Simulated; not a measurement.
# GaH5SeO3 at 2 levels of theory: results, times and hardware

GaH5SeO3 has 10 atoms, and is taken here as neutral and with spin multiplicity 1. A run at the r²SCAN-D4/def2-SVP level (131 basis functions) took 3.6 s, on 2 threads of an Arm Neoverse V1.

Neighbour distances include: Ga–Se 3.01 Å, Se–O 1.64 Å, Ga–O 1.72 to 2.06 Å, Se–H 1.47 to 1.52 Å. Single points, run with an electronic-structure code. Hardware for each run: 2 threads of an Arm Neoverse V1.
- r²SCAN-D4 (def2-SVP, 131 functions; no search from other starts): 3.6 s; energy −4554.23939 hartree, HOMO–LUMO gap 4.98 eV
- HF (STO-3G, 56 functions): 0.50 s; energy −4498.72763 hartree

No ratio is drawn from the two times, since the runs differ in settings.

The r²SCAN-D4/def2-SVP run was launched with `dft run input.yaml --threads 2 --pin off --max-ram 6090MiB --events-out events.jsonl --progress --plain --runs-dir runs`.

Each time is the wall time of a single run on a host shared with other jobs, which makes it rough. The times of the program are those of a development build of December 2026. Unless noted, its times include a search for a lower state from other starts. The results hold for the settings shown, and need not be converged.
